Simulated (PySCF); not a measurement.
# C7H9NO at 2 levels of theory: results, times and hardware

C7H9NO (SMILES CC1=C(C#N)CCCO1) has 18 atoms, and is taken here as neutral and with spin multiplicity 1. A TDDFT calculation at the PBE0/def2-SVPD level (255 basis functions) finished in 60 s in PySCF, on 1 thread of an Arm Neoverse V1. Every run below took under five minutes.

Neighbour distances: C–O 1.35 to 1.42 Å, C–N 1.15 Å, C–C 1.35 to 1.53 Å, C–H 1.09 to 1.10 Å. TDDFT calculations with polarisability, computed with PySCF 2.14.0 (with in-house routines). Settings: density fitting. Each one ran with 1 thread of an Arm Neoverse V1.
- KT2 (6-31++G**, 216 functions; 6 singlets and 5 triplets; Tamm–Dancoff): 61 s; lowest singlet excitation 4.98 eV, HOMO–LUMO gap 4.25 eV
- PBE0 (def2-SVPD, 255 functions; 6 singlets and 2 triplets): 60 s; lowest singlet excitation 5.71 eV, HOMO–LUMO gap 6.25 eV

No ratio is drawn from the two times, since the runs differ in settings.

Times are wall-clock times, each measured once on a host shared with other jobs, which makes it rough. The results hold for the settings shown, and need not be converged.
